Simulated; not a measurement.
# What r²SCAN and CCSD(T) cost for BNH6O3

BNH6O3 (SMILES O[BH2-][NH+](O)O) has 11 atoms, and is taken here as neutral and with spin multiplicity 1. A run at the CCSD(T)/def2-SVP level (100 basis functions) took 9.6 s, on 2 threads of an Arm Neoverse V2. Every run below took under ten seconds.

Neighbour distances include: N–O 1.37 Å, B–O 1.44 Å, B–N 1.69 Å, O–H 0.96 to 1.00 Å. Single points, run with an electronic-structure code. Each run used 2 threads of an Arm Neoverse V2.
- MP2 (def2-TZVPP, 239 functions; 5 frozen orbitals): 6.3 s; energy −308.34670 hartree, correlation energy −1.07296 hartree
- CCSD(T) (def2-SVP, 100 functions; 5 frozen orbitals): 9.6 s; energy −307.80461 hartree, correlation energy −0.90862 hartree

No ratio is drawn from the two times, since the runs differ in settings.

Another geometry was used too. Neighbour distances include: N–O 1.38 to 1.39 Å, B–O 1.39 Å, B–N 1.85 Å, O–H 0.96 to 0.97 Å. Single point, computed with an electronic-structure code. Settings: def2-SVP (100 functions); no search from other starts. r²SCAN-D4 took 1.4 s on 2 threads of an Arm Neoverse V2. Result: energy −308.41110 hartree, HOMO–LUMO gap 7.11 eV.

The CCSD(T)/def2-SVP run was launched with `dft run input.yaml --threads 2 --pin off --max-ram 5220MiB --events-out events.jsonl --progress --plain --runs-dir runs`.

Times are wall-clock times, each measured once on a shared host, where other jobs can slow it. The times of the program are those of a development build of December 2026. Unless noted, its times include a search for a lower state from other starts. The results hold for the settings shown, and need not be converged.
